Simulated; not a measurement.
Timings for BNO2: HF and r²SCAN

BNO2 (SMILES [N-]=[O+]B=O) has 4 atoms, and is taken here as neutral and with spin multiplicity 1. A run at the r²SCAN-D4/def2-SVP level (56 basis functions) finished in 1.7 s, on 1 thread of an Arm Neoverse V1. Every run below took under ten seconds.

Neighbour distances: N–O 1.25 Å, B–O 1.20 to 1.28 Å. Single points, computed with an electronic-structure code. Hardware for each run: 1 thread of an Arm Neoverse V1.

Method     Basis                    Energy (hartree)  Wall time  Notes
r²SCAN-D4  def2-SVP (56 functions)  −229.61086        1.7 s      no search from other starts
HF         STO-3G (20 functions)    −225.70617        0.14 s

No ratio is drawn from the two times, since the runs differ in settings.

The r²SCAN-D4/def2-SVP run was launched with:
    dft run input.yaml --threads 1 --pin off --max-ram 2610MiB --events-out events.jsonl --progress --plain --runs-dir runs

Each time is the wall time of a single run on a host shared with other jobs, which makes it rough. The times of the program are those of a development build of December 2026. Unless noted, its times include a search for a lower state from other starts. The results hold for the settings shown, and need not be converged.
